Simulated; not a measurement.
# How long does CCSD(T) take for BSiH3S?

BSiH3S has 6 atoms, and is taken here as neutral and with spin multiplicity 1. A run at the CCSD(T)/def2-TZVPP level (157 basis functions) finished in 11 s, on 2 threads of an Arm Neoverse V2. Every run below took under a minute.

Neighbour distances include: Si–S 2.37 Å, B–S 1.95 Å, B–Si 1.88 Å, S–H 1.35 Å. Single points, run with an electronic-structure code. Settings: def2-TZVPP (157 functions). Hardware for each run: 2 threads of an Arm Neoverse V2.

| Method | Energy (hartree) | Correlation energy (hartree) | HOMO–LUMO gap (eV) | Wall time | Notes |
| --- | --- | --- | --- | --- | --- |
| PBE-D4 | −713.96780 | – | – | 1.3 s |  |
| r²SCAN-D4 | −714.25016 | – | – | 2.9 s |  |
| B3LYP-D4 | −714.37224 | – | – | 1.9 s |  |
| PBE0-D4 | −714.03025 | – | 4.74 | 1.8 s |  |
| ωB97M-V | −714.26309 | – | – | 6.0 s |  |
| CCSD(T) | −713.32782 | −0.46679 | – | 11 s | 11 frozen orbitals |

At the same numerical settings on the same kind of machine, r²SCAN-D4 took about 2.2 times as long as PBE-D4, ωB97M-V about 4.6 times and CCSD(T) about 8.5 times.

The CCSD(T) run was launched with `dft run in.yaml --threads 2 --pin off --events-out ev --progress --plain --max-ram 4352MiB`.

Each time is the wall time of a single run on a shared host, where other jobs can slow it. The program was a development build of December 2026, and later builds may differ in speed. Unless noted, its times include a search for a lower state from other starts. Results belong to these settings; their convergence is not shown here.
